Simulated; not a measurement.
# MgAl: results and run times by method

MgAl has 2 atoms, and is taken here with a charge of +1 and with spin multiplicity 5, which need not be its ground state. A run at the CCSD(T)/def2-QZVPP level (133 basis functions) finished in 17 s, on 4 threads of an Arm Neoverse V2. Every run below took under a minute.

Neighbour distances: Mg–Al 2.70 Å. Single points, computed with an electronic-structure code. Settings: def2-QZVPP (133 functions); unrestricted.

| Method | Energy (hartree) | Correlation energy (hartree) | Wall time | Hardware | Notes |
| --- | --- | --- | --- | --- | --- |
| BLYP | −442.05837 | – | 12 s | 1 thread, Arm Neoverse V2 |  |
| PBE | −441.79719 | – | 7.0 s | 1 thread, Arm Neoverse V2 |  |
| B97M-V | −441.94510 | – | 27 s | 1 thread, Arm Neoverse V2 |  |
| r²SCAN | −442.01649 | – | 16 s | 1 thread, Arm Neoverse V2 |  |
| HF | −441.16371 | – | 9.5 s | 1 thread, Arm Neoverse V2 |  |
| B3LYP | −442.08231 | – | 13 s | 1 thread, Arm Neoverse V2 |  |
| PBE0 | −441.83855 | – | 12 s | 1 thread, Arm Neoverse V2 |  |
| ωB97M-V | −442.00713 | – | 35 s | 1 thread, Arm Neoverse V2 |  |
| B2PLYP | −441.81511 | – | 16 s | 1 thread, Arm Neoverse V2 | 10 frozen orbitals |
| CCSD(T) | −441.19549 | −0.03176 | 17 s | 4 threads, Arm Neoverse V2 | 10 frozen orbitals |

No ratio to PBE is drawn for the higher levels, because of different hardware or searches for a lower state.

The CCSD(T) run was launched with `dft run in.yaml --threads 4 --pin off --events-out ev --progress --plain --max-ram 9574MiB`.

Times are wall-clock times, each measured once on a host shared with other jobs, which makes it rough. The program was a development build of December 2026, and later builds may differ in speed. Unless noted, its times include a search for a lower state from other starts. Results belong to these settings; their convergence is not shown here.
